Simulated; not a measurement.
# Timings for C4H7N: PBE, CCSD(T) and more

C4H7N (SMILES CC#CNC) has 12 atoms, and is taken here as neutral and with spin multiplicity 1. A run at the CCSD(T)/def2-TZVPP level (253 basis functions) took 2.0 min, on 4 threads of an Arm Neoverse V2. Every run below took under five minutes.

Neighbour distances: C–N 1.34 to 1.45 Å, C–C 1.20 to 1.45 Å, N–H 1.01 Å, C–H 1.09 to 1.10 Å. Single points, computed with an electronic-structure code. Each one ran with 4 threads of an Arm Neoverse V2.

| Method | Basis | Energy (hartree) | Correlation energy (hartree) | HOMO–LUMO gap (eV) | Dipole (D) | Wall time | Notes |
| --- | --- | --- | --- | --- | --- | --- | --- |
| PBE-D4 | def2-TZVPP (253 functions) | −211.12089 | – | 4.78 | 1.17 | 1.9 s | also forces |
| r²SCAN-D4 | def2-TZVPP (253 functions) | −211.26369 | – | 5.58 | 1.19 | 3.4 s | also forces |
| PBE0-D4 | def2-TZVPP (253 functions) | −211.14111 | – | 6.84 | – | 1.9 s |  |
| ωB97M-V | def2-TZVPP (253 functions) | −211.29262 | – | 10.49 | 1.16 | 7.5 s | also forces |
| ωB97X-V | def2-TZVPP (253 functions) | −211.32702 | – | 11.03 | – | 5.5 s |  |
| B2PLYP | def2-TZVPP (253 functions) | −211.20594 | – | – | – | 4.1 s | 5 frozen orbitals |
| MP2 | def2-QZVPP (495 functions) | −210.92736 | −0.91492 | – | – | 18 s | 5 frozen orbitals |
| CCSD(T) | def2-TZVPP (253 functions) | −210.93613 | −0.93320 | – | – | 2.0 min | 5 frozen orbitals |

With matching settings and hardware, r²SCAN-D4/def2-TZVPP took about 1.8 times as long as PBE-D4/def2-TZVPP, and ωB97M-V/def2-TZVPP about 4.1 times. No ratio to PBE-D4/def2-TZVPP is drawn for the other higher levels, since the runs differ in settings.

The CCSD(T)/def2-TZVPP run was launched with `dft run in.yaml --threads 4 --pin off --events-out ev --progress --plain --max-ram 10444MiB`.

Times are wall-clock times, each measured once on a host shared with other jobs, which makes it rough. The program was a development build of December 2026, and later builds may differ in speed. Unless noted, its times include a search for a lower state from other starts. The results hold for the settings shown, and need not be converged.
